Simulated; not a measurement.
# How long does CCSD(T) take for CHCl2F2Ge?

CHCl2F2Ge (SMILES F[CH][Ge]([F])([Cl])[Cl]) has 7 atoms, and is taken here as neutral and with spin multiplicity 2. A run at the CCSD(T)/def2-SVP level (115 basis functions) took 81 s, on 2 threads of an Arm Neoverse V1. Every run below took under five minutes.

Neighbour distances include: Ge–Cl 2.13 Å, Ge–F 1.73 Å, Ge–C 1.91 Å, C–F 1.32 Å. Single points, computed with an electronic-structure code. Settings: unrestricted. Hardware for each run: 2 threads of an Arm Neoverse V1.

| Method | Basis | Energy (hartree) | Correlation energy (hartree) | Dipole (D) | Wall time | Notes |
| --- | --- | --- | --- | --- | --- | --- |
| PBE0 | def2-SVPD (166 functions) | −3234.35547 | – | 1.82 | 12 s | also forces |
| MP2 | def2-TZVPP (239 functions) | −3233.15433 | −1.24619 | – | 15 s | 22 frozen orbitals |
| CCSD(T) | def2-SVP (115 functions) | −3232.03366 | −1.01139 | – | 81 s | 22 frozen orbitals |

No ratio to PBE0/def2-SVPD is drawn for MP2/def2-TZVPP or CCSD(T)/def2-SVP, since the runs differ in settings.

Another geometry was used too. Neighbour distances include: Ge–Cl 2.10 to 2.11 Å, Ge–F 1.77 Å, Ge–C 1.95 Å, C–F 1.33 Å. Single point, computed with an electronic-structure code. Settings: def2-SVP (115 functions); unrestricted; no search from other starts. r²SCAN-D4 took 5.4 s on 2 threads of an Arm Neoverse V1. Result: energy −3234.95334 hartree.

The CCSD(T)/def2-SVP run was launched with `dft run input.yaml --threads 2 --pin off --max-ram 4350MiB --events-out events.jsonl --progress --plain --runs-dir runs`.

Each time is the wall time of a single run on a shared host, where other jobs can slow it. The times of the program are those of a development build of December 2026. Unless noted, its times include a search for a lower state from other starts. Results belong to these settings; their convergence is not shown here.
